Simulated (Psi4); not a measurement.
What PBE and CCSD(T) cost for GeNH2F

GeNH2F has 5 atoms, and is taken here with a charge of +1 and with spin multiplicity 2. A run at the CCSD(T)/cc-pVDZ level (65 basis functions) finished in 48 s in Psi4, on 1 thread of an Intel Xeon Platinum 8375C (Ice Lake). Every run below took under five minutes.

Neighbour distances: Ge–F 1.77 Å, Ge–N 1.81 Å, N–H 1.01 Å. Single points, computed with Psi4 1.11. Settings: cc-pVDZ (65 functions); unrestricted.

Method      Energy (hartree)  Correlation energy (hartree)  Wall time  Hardware                                               Notes
PBE         −2231.99026       –                             38 s       1 thread, Intel Xeon Platinum 8488C (Sapphire Rapids)
r²SCAN      −2232.37602       –                             46 s       1 thread, Intel Xeon Platinum 8488C (Sapphire Rapids)
HF          −2230.11448       –                             26 s       1 thread, Intel Xeon Platinum 8375C (Ice Lake)         also forces
B3LYP       −2232.50180       –                             18 s       1 thread, Intel Xeon Platinum 8488C (Sapphire Rapids)
PBE0        −2232.03557       –                             39 s       1 thread, Intel Xeon Platinum 8488C (Sapphire Rapids)  also forces
ωB97M-V     −2232.28815       –                             1.8 min    1 thread, Intel Xeon 6975P-C (Granite Rapids)
DSD-PBEP86  −2231.29826       –                             19 s       1 thread, Intel Xeon 6975P-C (Granite Rapids)          11 frozen orbitals; density fitting for correlation
MP2         −2230.52366       −0.40918                      16 s       1 thread, Intel Xeon Platinum 8375C (Ice Lake)         11 frozen orbitals
MP3         −2230.53982       −0.42534                      12 s       1 thread, Intel Xeon 6975P-C (Granite Rapids)          11 frozen orbitals
CCSD        −2230.55186       −0.43738                      31 s       1 thread, Intel Xeon Platinum 8375C (Ice Lake)         11 frozen orbitals
CCSD(T)     −2230.56218       −0.44770                      48 s       1 thread, Intel Xeon Platinum 8375C (Ice Lake)         11 frozen orbitals

On like hardware and at like settings, CCSD(T) took about 3.1 times as long as MP2. No ratio to MP2 is drawn for MP3, since the runs differ in hardware. MP2 gives 91 % of the correlation energy of CCSD(T).

The CCSD(T) run was launched with:
    python run.py

Each time is the wall time of a single run on a host shared with other jobs, which makes it rough. The results hold for the settings shown, and need not be converged.
